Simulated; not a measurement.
# LiGeSi2H4F: results and run times by method

LiGeSi2H4F has 9 atoms, and is taken here as neutral and with spin multiplicity 1. A run at the CCSD(T)/def2-SVP level (111 basis functions) finished in 38 s, on 2 threads of an AMD EPYC (Zen 3). Every run below took under a minute.

Neighbour distances include: Ge–Si 2.26 to 2.43 Å, Li–Ge 2.74 Å, Si–F 1.75 Å, Li–Si 2.73 to 2.96 Å. Single points, computed with an electronic-structure code. Hardware for each run: 2 threads of an AMD EPYC (Zen 3).
- PBE0 (def2-TZVPD, 233 functions; also forces): 36 s; energy −2765.27532 hartree, HOMO–LUMO gap 3.86 eV, dipole 3.93 D
- MP2 (def2-TZVPP, 238 functions; 20 frozen orbitals): 38 s; energy −2763.36528 hartree, correlation energy −0.79395 hartree
- CCSD(T) (def2-SVP, 111 functions; 20 frozen orbitals): 38 s; energy −2762.64988 hartree, correlation energy −0.67845 hartree

No ratio to PBE0/def2-TZVPD is drawn for MP2/def2-TZVPP or CCSD(T)/def2-SVP, since the runs differ in settings.

The CCSD(T)/def2-SVP run was launched with `dft run input.yaml --threads 2 --pin off --max-ram 4350MiB --events-out events.jsonl --progress --plain --runs-dir runs`.

Times are wall-clock times, each measured once on a shared host, where other jobs can slow it. The times of the program are those of a development build of December 2026. Unless noted, its times include a search for a lower state from other starts. Results belong to these settings; their convergence is not shown here.
